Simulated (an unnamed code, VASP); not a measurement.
# Timings for AgF: PBE, HSE06 and more

The system is a crystal of composition AgF. A run at the HSE06 level (4 atoms, 6×6×4 k mesh) finished in 3.1 min in the unnamed code, on 2 threads of an Intel Xeon at 2.5 GHz (Skylake/Cascade Lake).

Cell: 4 atoms, space group P6_3/mmc, edges of 3.161, 3.161 and 6.632 Å, angles of 90°, 90° and 120°, 14.35 Å³ per atom. Single points with forces, stress and bands on a path, run with the unnamed code. Settings: no spin polarisation. Hardware for each run: 2 threads of an Intel Xeon at 2.5 GHz (Skylake/Cascade Lake).

| Method | Basis | k mesh | Gap (eV) | Pressure (GPa) | Wall time | Notes |
| --- | --- | --- | --- | --- | --- | --- |
| PBE | PAW, 420 eV | 12×12×4 | none | 4.4 | 9.3 s |  |
| r²SCAN | PAW, 500 eV | 12×12×4 | 0.01 | 0.0 | 14 s | also fields on a grid |
| HSE06 | PAW, 420 eV | 6×6×4 | 1.29 | 3.2 | 3.1 min | also fields on a grid |
| PBE0 | PAW, 420 eV | 6×6×4 | 2.02 | 2.9 | 3.0 min |  |

No ratio to PBE is drawn for r²SCAN, HSE06 or PBE0, since the runs differ in settings.

Starting cell: 4 atoms, space group P6_3/mmc, edges of 3.474, 3.474 and 6.098 Å, angles of 90°, 90° and 120°, 15.93 Å³ per atom. Relaxations of cell and atoms, computed with VASP 6.6.1. Settings: a 12×12×4 k mesh; no spin polarisation. Hardware for each run: 1 MPI rank on an Intel Xeon.

| Method | Basis | Relaxed volume (Å³/atom) | Gap (eV) |
| --- | --- | --- | --- |
| PBEsol | PAW (Ag, F), 600 eV | 13.69 | none |
| r²SCAN | PAW (Ag, F), 660 eV | 14.32 | none |

r²SCAN includes a first relaxation with PBE.

Starting cell: 4 atoms, space group P6_3/mmc, edges of 3.161, 3.161 and 6.632 Å, angles of 90°, 90° and 120°, 14.35 Å³ per atom. Relaxation of cell and atoms, run with the unnamed code. Further output: fields on a grid. Settings: plane waves to 420 eV with PAW; a 6×6×2 k mesh; no spin polarisation. HSE06 took 6.3 min on 2 threads of an Intel Xeon at 2.5 GHz (Skylake/Cascade Lake). Result: relaxed volume 15.66 Å³/atom, gap 1.49 eV.

The HSE06 (single point) run was launched with `dft run input.yaml --threads 2 --pin off --max-ram 2211MiB --backend cpu --events-out ev --progress --plain --runs-dir out`.

Each time is the wall time of a single run on a host shared with other jobs, which makes it rough. The unnamed code was a development build of December 2026, and later builds may differ in speed. Gaps are read on the k mesh, which can miss the band edges. Results belong to these settings; their convergence is not shown here.
